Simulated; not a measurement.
# What LDA and CCSD(T) cost for CH5GeS

CH5GeS (SMILES [CH3][GeH2][S]) has 8 atoms, and is taken here as neutral and with spin multiplicity 2. A run at the CCSD(T)/def2-TZVPP level (191 basis functions) needed 65 s, on 4 threads of an AMD EPYC 9R45 (Zen 5). Every run below took under five minutes.

Neighbour distances: Ge–S 2.22 Å, Ge–C 1.95 Å, Ge–H 1.54 Å, C–H 1.09 Å. Single points, run with an electronic-structure code. Settings: unrestricted. Hardware for each run: 4 threads of an AMD EPYC 9R45 (Zen 5).

| Method | Basis | Energy (hartree) | Correlation energy (hartree) | Dipole (D) | Wall time | Notes |
| --- | --- | --- | --- | --- | --- | --- |
| LDA | def2-TZVPP (191 functions) | −2511.37613 | – | – | 1.6 s |  |
| BLYP-D4 | def2-TZVPP (191 functions) | −2516.35499 | – | – | 3.0 s |  |
| B97M-V | def2-TZVPP (191 functions) | −2515.83159 | – | – | 10 s |  |
| r²SCAN-D4 | def2-TZVPP (191 functions) | −2516.25915 | – | 1.99 | 8.5 s | also forces |
| HSE06-D4 | def2-TZVPP (191 functions) | −2515.86166 | – | – | 4.2 s |  |
| PBE0-D4 | def2-TZVPP (191 functions) | −2515.87170 | – | – | 4.0 s |  |
| r²SCANh-D4 | def2-TZVPP (191 functions) | −2516.24908 | – | – | 7.5 s |  |
| B2PLYP | def2-TZVPP (191 functions) | −2515.78193 | – | – | 4.3 s | 15 frozen orbitals |
| MP2 | def2-QZVPP (366 functions) | −2514.63697 | −0.87141 | – | 21 s | 15 frozen orbitals |
| RPA@PBE | def2-TZVPP (191 functions) | −2514.65352 | −0.99751 | – | 4.7 s | 15 frozen orbitals |
| CCSD(T) | def2-TZVPP (191 functions) | −2514.35963 | −0.64927 | – | 65 s | 15 frozen orbitals |

No ratio to LDA/def2-TZVPP is drawn for the higher levels, because of different settings or searches for a lower state.

The CCSD(T)/def2-TZVPP run was launched with `dft run in.yaml --threads 4 --pin off --events-out ev --progress --plain --max-ram 10444MiB`.

Times are wall-clock times, each measured once on a host shared with other jobs, which makes it rough. The times of the program are those of a development build of December 2026. Unless noted, its times include a search for a lower state from other starts. The results hold for the settings shown, and need not be converged.
